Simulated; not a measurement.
What PBE and RPA@PBE cost for GaO

GaO has 2 atoms, and is taken here as neutral and with spin multiplicity 2. A run at the RPA@PBE/aug-cc-pVTZ level (105 basis functions) finished in 17 s, on one NVIDIA H100 GPU and 2 threads of an AMD EPYC 7R13 (Zen 3). Every run below took under five minutes.

Neighbour distances: Ga–O 1.71 Å. Single points, run with an electronic-structure code. Settings: unrestricted.

Method   Basis                        Energy (hartree)  Correlation energy (hartree)  Dipole (D)  Wall time  Hardware                                            Notes
PBE      aug-cc-pVTZ (105 functions)  −1999.73440       –                             –           29 s       1 × NVIDIA H100 + 2 threads, AMD EPYC 7R13 (Zen 3)
r²SCAN   aug-cc-pVDZ (59 functions)   −1999.95785       –                             3.79        6.5 s      1 thread, AMD EPYC 7R13 (Zen 3)                     also forces
HF       aug-cc-pVTZ (105 functions)  −1998.14810       –                             –           15 s       1 thread, AMD EPYC 7R13 (Zen 3)
B3LYP    aug-cc-pVTZ (105 functions)  −2000.14782       –                             –           11 s       1 × NVIDIA H100 + 2 threads, AMD EPYC 7R13 (Zen 3)
PBE0     aug-cc-pVDZ (59 functions)   −1999.67099       –                             3.90        2.6 s      1 thread, AMD EPYC 7R13 (Zen 3)                     also forces
ωB97X-V  aug-cc-pVTZ (105 functions)  −1999.88053       –                             –           12 s       1 × NVIDIA H100 + 2 threads, AMD EPYC 7R13 (Zen 3)
B2PLYP   aug-cc-pVTZ (105 functions)  −1999.63907       –                             –           9.5 s      1 × NVIDIA H100 + 2 threads, AMD EPYC 7R13 (Zen 3)  15 frozen orbitals
RPA@PBE  aug-cc-pVTZ (105 functions)  −1998.56467       −0.48181                      –           17 s       1 × NVIDIA H100 + 2 threads, AMD EPYC 7R13 (Zen 3)  15 frozen orbitals

No ratio to PBE/aug-cc-pVTZ is drawn for the higher levels, because of different hardware or settings or searches for a lower state. A busy host probably lengthened several of these runs.

Neighbour distances at the start: Ga–O 1.71 Å. Geometry optimisations, computed with an electronic-structure code. Settings: unrestricted.

Method     Basis                      Energy (hartree)  Correlation energy (hartree)  Dipole (D)  Wall time  Hardware                                              Notes
PBE-D4     def2-TZVPP (79 functions)  −1999.70201       –                             3.55        5.2 s      2 threads, Intel Xeon at 2.7 GHz
r²SCAN-D4  def2-TZVPP (79 functions)  −2000.01429       –                             3.58        13 s       2 threads, Intel Xeon at 2.7 GHz
B3LYP-D4   def2-TZVPP (79 functions)  −2000.11482       –                             3.66        7.8 s      2 threads, Intel Xeon at 2.7 GHz
B2PLYP     def2-TZVPP (79 functions)  −1999.64982       –                             –           29 s       2 threads, Intel Xeon at 2.7 GHz                      10 frozen orbitals
MP2        def2-TZVPP (79 functions)  −1998.50332       −0.38227                      –           54 s       1 thread, Intel Xeon Platinum 8259CL (Cascade Lake)   10 frozen orbitals
CCSD(T)    cc-pV(T+d)Z                −1998.49898       −0.34420                      –           4.3 min    4 threads, Intel Xeon Platinum 8259CL (Cascade Lake)  10 frozen orbitals

No ratio to PBE-D4/def2-TZVPP is drawn for the higher levels, because of different hardware or settings or possibly different numbers of steps.

The RPA@PBE/aug-cc-pVTZ run was launched with:
    dft run in.yaml --threads 2 --pin off --events-out ev --progress --plain --max-ram 24576MiB --backend cuda --devices 0, --max-vram 18GiB

Times are wall-clock times, each measured once on a host shared with other jobs, which makes it rough. Other jobs may have used the GPU too. The times of the program are those of a development build of December 2026. Unless noted, its times include a search for a lower state from other starts. The results hold for the settings shown, and need not be converged.
